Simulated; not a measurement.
# What r²SCAN and CCSD(T) cost for CH2P2

CH2P2 (SMILES C1P=P1) has 5 atoms, and is taken here as neutral and with spin multiplicity 1. A run at the CCSD(T)/def2-TZVPP level (143 basis functions) needed 18 s, on 1 thread of an Intel Xeon at 2.5 GHz (Skylake/Cascade Lake).

Neighbour distances: P–P 2.01 Å, C–P 1.86 Å, C–H 1.10 Å. Single points, computed with an electronic-structure code. Each one ran with 1 thread of an Intel Xeon at 2.5 GHz (Skylake/Cascade Lake).
- PBE0 (def2-TZVPD, 141 functions; also forces): 6.6 s; energy −721.70945 hartree, HOMO–LUMO gap 4.33 eV, dipole 0.76 D
- CCSD(T) (def2-TZVPP, 143 functions; 11 frozen orbitals): 18 s; energy −721.01174 hartree, correlation energy −0.51541 hartree

No cost ratio is given, since the runs differ in settings.

Another geometry was used too. Neighbour distances: P–P 2.02 Å, C–P 1.86 Å, C–H 1.09 Å. Single point, computed with an electronic-structure code. Settings: def2-SVP (60 functions); no search from other starts. r²SCAN-D4 took 1.2 s on 1 thread of an Arm Neoverse V2. Result: energy −721.66044 hartree, HOMO–LUMO gap 2.87 eV.

The CCSD(T)/def2-TZVPP run was launched with `dft run input.yaml --threads 1 --pin off --max-ram 2610MiB --events-out events.jsonl --progress --plain --runs-dir runs`.

Times are wall-clock times, each measured once on a host shared with other jobs, which makes it rough. The times of the program are those of a development build of December 2026. Unless noted, its times include a search for a lower state from other starts. Results belong to these settings; their convergence is not shown here.
